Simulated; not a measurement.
# What PBE and PBE0 cost for Mg4N2

Mg4N2 has 6 atoms, and is taken here as neutral and with spin multiplicity 1. A run at the PBE0-D4/def2-TZVP level (190 basis functions) needed 3.3 s, on 4 threads of an Arm Neoverse V2. Every run below took under ten seconds.

Neighbour distances: Mg–Mg 2.90 to 3.08 Å, Mg–N 2.18 to 2.33 Å, N–N 1.23 Å. Single points, computed with an electronic-structure code. Settings: def2-TZVP (190 functions); no search from other starts. Hardware for each run: 4 threads of an Arm Neoverse V2.

| Method | Energy (hartree) | HOMO–LUMO gap (eV) | Wall time | Notes |
| --- | --- | --- | --- | --- |
| PBE-D4 | −909.20232 | – | 2.5 s | started from an earlier run |
| LC-ωPBE | −909.34682 | 3.11 | 6.5 s | started from an earlier run |
| PBE0-D4 | −909.24579 | 0.78 | 3.3 s |  |

No ratio to PBE-D4 is drawn for LC-ωPBE or PBE0-D4, because of different settings or a start from an earlier run.

The PBE0-D4 run was launched with `dft run in.yaml --threads 4 --pin off --events-out ev --progress --plain --max-ram 4787MiB`.

Each time is the wall time of a single run on a host shared with other jobs, which makes it rough. The program was a development build of December 2026, and later builds may differ in speed. Results belong to these settings; their convergence is not shown here.
